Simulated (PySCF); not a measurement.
# C3H10As at 6 levels of theory: results, times and hardware

C3H10As (SMILES CCC[AsH3+]) has 14 atoms, and is taken here with a charge of +1 and with spin multiplicity 1. A run at the B2PLYP/def2-SVP level (124 basis functions) took 66 s in PySCF, on 1 thread of an Intel Xeon at 2.5 GHz (Skylake/Cascade Lake). Every run below took under five minutes.

Neighbour distances: C–As 1.96 Å, C–C 1.52 to 1.53 Å, As–H 1.47 Å, C–H 1.09 to 1.10 Å. Single points, computed with PySCF 2.14.0. Each one ran with 1 thread of an Intel Xeon at 2.5 GHz (Skylake/Cascade Lake).
- SVWN5 (STO-3G, 43 functions; also forces): 21 s; energy −2324.65379 hartree, HOMO–LUMO gap 8.32 eV
- TPSS (6-31G**, 124 functions; also forces): 3.0 min; energy −2355.62761 hartree, HOMO–LUMO gap 6.81 eV
- HF (def2-SVP, 124 functions; also forces): 48 s; energy −2353.00414 hartree, HOMO–LUMO gap 16.17 eV
- B3LYP (6-31G*, 100 functions; Cartesian functions; also forces): 1.8 min; energy −2355.68414 hartree, HOMO–LUMO gap 8.38 eV
- PBE0 (def2-SVP, 124 functions; also forces): 2.1 min; energy −2355.14339 hartree, HOMO–LUMO gap 8.93 eV
- B2PLYP (def2-SVP, 124 functions; 12 frozen orbitals): 66 s; energy −2355.02585 hartree

With matching settings and hardware, PBE0/def2-SVP took about 2.7 times as long as HF/def2-SVP. No ratio to HF/def2-SVP is drawn for B3LYP/6-31G* or B2PLYP/def2-SVP, since the runs differ in settings.

The B2PLYP/def2-SVP run was launched with `OMP_NUM_THREADS=1 python input.py`.

Each time is the wall time of a single run on a host shared with other jobs, which makes it rough. The results hold for the settings shown, and need not be converged.
